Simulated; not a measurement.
# What B3LYP and PBE0 cost for GeH4O3ClF

GeH4O3ClF has 10 atoms, and is taken here as neutral and with spin multiplicity 1. A geometry optimisation at the PBE0-D4/def2-SVP level (126 basis functions) needed 35 s, on 4 threads of an Arm Neoverse V1.

Neighbour distances at the start: Ge–Cl 2.20 Å, Ge–F 1.73 Å, Ge–O 1.73 to 1.74 Å, O–H 0.97 to 0.98 Å. No bond of normal length joins GeH2O2ClF and H2O, which come within 1.87 Å. Geometry optimisation, computed with an electronic-structure code. Settings: def2-SVP (126 functions). PBE0-D4 took 35 s on 4 threads of an Arm Neoverse V1. Result: energy −2863.86988 hartree, dipole 1.07 D.

Neighbour distances at the start: Ge–Cl 2.20 Å, Ge–F 1.72 Å, Ge–O 1.76 Å, O–H 0.97 to 0.98 Å. No bond of normal length joins GeH2O2ClF and H2O, which come within 2.17 Å. Geometry optimisation, run with an electronic-structure code. Settings: def2-SVP (126 functions). B3LYP-D4 took 50 s on 4 threads of an Arm Neoverse V1. Result: energy −2864.66537 hartree, dipole 1.86 D.

The PBE0-D4 run was launched with `dft run input.yaml --threads 4 --pin off --max-ram 5120MiB --backend cpu --events-out ev --progress --plain --runs-dir out`.

Times are wall-clock times, each measured once on a shared host, where other jobs can slow it. The times of the program are those of a development build of December 2026. Unless noted, its times include a search for a lower state from other starts. Results belong to these settings; their convergence is not shown here.
